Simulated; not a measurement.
# CHFGeSn: results and run times by method

CHFGeSn has 5 atoms, and is taken here as neutral and with spin multiplicity 1. A run at the r²SCAN-D4/def2-SVP level (91 basis functions) finished in 6.3 s, on 1 thread of an AMD EPYC (Zen 3). Every run below took under ten seconds.

Neighbour distances: Sn–C 2.02 Å, Ge–F 1.87 Å, Ge–C 1.98 Å, C–H 1.09 Å. Single points, run with an electronic-structure code. Hardware for each run: 1 thread of an AMD EPYC (Zen 3).
- r²SCAN-D4 (def2-SVP, 91 functions; no search from other starts; core potential): 6.3 s; energy −2429.47644 hartree
- HF (STO-3G, 56 functions): 4.8 s; energy −8150.93742 hartree

No cost ratio is given, since the runs differ in settings. A busy host probably lengthened the run of HF/STO-3G.

The r²SCAN-D4/def2-SVP run was launched with `dft run input.yaml --threads 1 --pin off --max-ram 2610MiB --events-out events.jsonl --progress --plain --runs-dir runs`.

Times are wall-clock times, each measured once on a shared host, where other jobs can slow it. The times of the program are those of a development build of December 2026. Unless noted, its times include a search for a lower state from other starts. The results hold for the settings shown, and need not be converged.
